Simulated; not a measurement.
# How long does r²SCAN take for Ga3Ge?

The system is a crystal of composition Ga3Ge. A relaxation of cell and atoms at the r²SCAN level (4 atoms, 8×8×8 k mesh) finished in 2.1 min, on 1 thread of an Arm Neoverse V2. Every run below took under five minutes.

Starting cell: 4 atoms, space group I4/mmm, edges of 4.955 Å, angles of 137.2°, 137.2° and 62.1°, 13.86 Å³ per atom. Relaxation of cell and atoms, run with an electronic-structure code. Settings: plane waves to 500 eV with PAW; an 8×8×8 k mesh; no spin polarisation. r²SCAN took 2.1 min on 1 thread of an Arm Neoverse V2. Result: relaxed volume 18.04 Å³/atom, no gap.

Starting cell: 4 atoms, space group I4/mmm, edges of 4.914 Å, angles of 137.1°, 137.1° and 62.3°, 13.58 Å³ per atom. Relaxation of cell and atoms, computed with an electronic-structure code. Settings: plane waves to 420 eV with PAW; an 8×8×8 k mesh; no spin polarisation. PBEsol took 56 s on 1 thread of an Arm Neoverse V2. Result: relaxed volume 17.83 Å³/atom, no gap.

The r²SCAN run was launched with `dft run input.yaml --threads 1 --pin off --max-ram 2560MiB --backend cpu --events-out ev --progress --plain --runs-dir out`.

Each time is the wall time of a single run on a shared host, where other jobs can slow it. The program was a development build of December 2026, and later builds may differ in speed. Results belong to these settings; their convergence is not shown here.
